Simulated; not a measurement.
# How long does r²SCAN take for C4H6N2OSe?

C4H6N2OSe (SMILES CCOc1nnc[se]1) has 14 atoms, and is taken here as neutral and with spin multiplicity 1. A run at the r²SCAN-D4/def2-SVP level (160 basis functions) finished in 2.5 s, on 4 threads of an Arm Neoverse V2. Every run below took under ten seconds.

Neighbour distances include: C–Se 1.89 to 1.96 Å, C–O 1.31 to 1.42 Å, N–N 1.32 Å, C–N 1.27 to 1.28 Å. Single points, computed with an electronic-structure code. Each one ran with 4 threads of an Arm Neoverse V2.
- r²SCAN-D4 (def2-SVP, 160 functions; no search from other starts): 2.5 s; energy −2741.53019 hartree
- HF (STO-3G, 59 functions): 0.28 s; energy −2707.94304 hartree

No cost ratio is given, since the runs differ in settings.

The r²SCAN-D4/def2-SVP run was launched with `dft run input.yaml --threads 4 --pin off --max-ram 7830MiB --events-out events.jsonl --progress --plain --runs-dir runs`.

Times are wall-clock times, each measured once on a shared host, where other jobs can slow it. The program was a development build of December 2026, and later builds may differ in speed. Unless noted, its times include a search for a lower state from other starts. The results hold for the settings shown, and need not be converged.
